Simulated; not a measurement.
# MoN4H6 at 3 levels of theory: results, times and hardware

MoN4H6 has 11 atoms, and is taken here as neutral and with spin multiplicity 3, which need not be its ground state. A run at the PBE0-D4/def2-TZVP level (200 basis functions) needed 16 s, on 2 threads of an Intel Xeon 6975P-C (Granite Rapids). Every run below took under a minute.

Neighbour distances: Mo–N 1.65 to 1.96 Å, N–H 1.02 to 1.03 Å. Single points, run with an electronic-structure code. Settings: def2-TZVP (200 functions); unrestricted; no search from other starts; core potential. Hardware for each run: 2 threads of an Intel Xeon 6975P-C (Granite Rapids).

| Method | Energy (hartree) | Wall time | Notes |
| --- | --- | --- | --- |
| PBE-D4 | −290.67640 | 10 s | started from an earlier run |
| r²SCAN-D4 | −290.80613 | 17 s | started from an earlier run |
| PBE0-D4 | −290.60908 | 16 s |  |

No ratio to PBE-D4 is drawn for r²SCAN-D4 or PBE0-D4, because of different settings or a start from an earlier run.

The PBE0-D4 run was launched with `dft run in.yaml --threads 2 --pin off --events-out ev --progress --plain --max-ram 4352MiB`.

Times are wall-clock times, each measured once on a shared host, where other jobs can slow it. The times of the program are those of a development build of December 2026. The results hold for the settings shown, and need not be converged.
